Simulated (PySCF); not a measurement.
# C5H6F4O at 2 levels of theory: results, times and hardware

C5H6F4O (SMILES FCC1COC1C(F)(F)F) has 16 atoms, and is taken here as neutral and with spin multiplicity 1. A TDDFT calculation at the PBE0/def2-SVPD level (263 basis functions) needed 56 s in PySCF, on 1 thread of an Intel Xeon Platinum 8488C (Sapphire Rapids). Every run below took under a minute.

Neighbour distances: C–F 1.33 to 1.37 Å, C–O 1.42 to 1.43 Å, C–C 1.52 to 1.54 Å, C–H 1.09 to 1.10 Å. TDDFT calculations with polarisability, run with PySCF 2.14.0 (with in-house routines). Settings: density fitting. Each one ran with 1 thread of an Intel Xeon Platinum 8488C (Sapphire Rapids).

| Method | Basis | Lowest singlet excitation (eV) | HOMO–LUMO gap (eV) | Wall time | Notes |
| --- | --- | --- | --- | --- | --- |
| OPBE | IGLO-II (256 functions) | 6.90 | 6.69 | 37 s | 1 singlet and 5 triplets |
| PBE0 | def2-SVPD (263 functions) | 7.34 | 8.81 | 56 s | 6 singlets and 2 triplets |

No cost ratio is given, since the runs differ in settings.

Times are wall-clock times, each measured once on a host shared with other jobs, which makes it rough. Results belong to these settings; their convergence is not shown here.
